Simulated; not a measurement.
# How long does HSE06 take for ScCuSe2?

The system is a crystal of composition ScCuSe2. A run at the HSE06 level (4 atoms, 6×6×4 k mesh) took 4.8 min, on 2 threads of an Arm Neoverse V1.

Cell: 4 atoms, space group P3m1, edges of 3.918, 3.918 and 6.296 Å, angles of 90°, 90° and 120°, 20.92 Å³ per atom. Single points with forces and stress, run with an electronic-structure code. Settings: no spin polarisation. Hardware for each run: 2 threads of an Arm Neoverse V1.
- PBE (plane waves to 420 eV with PAW; 12×12×4 mesh; also bands on a path and fields on a grid): 22 s; gap 0.62 eV, pressure 1.3 GPa, largest force 0.057 eV/Å
- r²SCAN (plane waves to 500 eV with PAW; 6×6×4 mesh): 10 s; gap 0.87 eV, pressure 0.0 GPa, largest force 0.003 eV/Å
- HSE06 (plane waves to 420 eV with PAW; 6×6×4 mesh; also bands on a path): 4.8 min; gap 1.57 eV, pressure 0.8 GPa, largest force 0.249 eV/Å
- PBE0 (plane waves to 420 eV with PAW; 6×6×4 mesh; also bands on a path): 4.8 min; gap 2.22 eV, pressure 0.7 GPa, largest force 0.251 eV/Å

No ratio to PBE is drawn for r²SCAN, HSE06 or PBE0, since the runs differ in settings.

Starting cell: 4 atoms, space group P3m1, edges of 3.944, 3.944 and 6.324 Å, angles of 90°, 90° and 120°, 21.29 Å³ per atom. Relaxations of cell and atoms, run with an electronic-structure code. Settings: a 6×6×4 k mesh; no spin polarisation. Each one ran with 2 threads of an Arm Neoverse V1.
- PBEsol (plane waves to 420 eV with PAW): 29 s; relaxed volume 20.24 Å³/atom, gap 0.53 eV
- r²SCAN (plane waves to 500 eV with PAW; also fields on a grid): 73 s; relaxed volume 20.92 Å³/atom, gap 0.87 eV

No cost ratio is given, since the runs differ in settings.

The HSE06 run was launched with `dft run input.yaml --threads 2 --pin off --max-ram 2211MiB --backend cpu --events-out ev --progress --plain --runs-dir out`.

Each time is the wall time of a single run on a shared host, where other jobs can slow it. The program was a development build of December 2026, and later builds may differ in speed. Gaps are read on the k mesh, which can miss the band edges. Results belong to these settings; their convergence is not shown here.
